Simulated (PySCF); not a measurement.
# Timings for C7H16Ge: KT2 and PBE0

C7H16Ge (SMILES CCC[CH]1CC[CH2][GeH2]1) has 24 atoms, and is taken here as neutral and with spin multiplicity 1. An NMR calculation at the PBE0/pcSseg-1 level (240 basis functions) finished in 68 s in PySCF, on 1 thread of an Arm Neoverse V1. Every run below took under five minutes.

Neighbour distances: Ge–C 1.97 to 1.98 Å, C–C 1.52 to 1.53 Å, Ge–H 1.54 Å, C–H 1.10 to 1.11 Å. NMR calculations, computed with PySCF 2.14.0 (with in-house routines). Settings: pcSseg-1 (240 functions); density fitting. Hardware for each run: 1 thread of an Arm Neoverse V1.

| Method | Mean C shielding (ppm) | Mean H shielding (ppm) | HOMO–LUMO gap (eV) | Wall time | Notes |
| --- | --- | --- | --- | --- | --- |
| KT2 | 153.0 | 29.52 | 6.56 | 72 s |  |
| PBE0 | 156.1 | 29.71 | 8.65 | 68 s | also field gradients and fields on a grid |

No cost ratio is given, since the runs differ in settings.

Times are wall-clock times, each measured once on a host shared with other jobs, which makes it rough. Results belong to these settings; their convergence is not shown here.
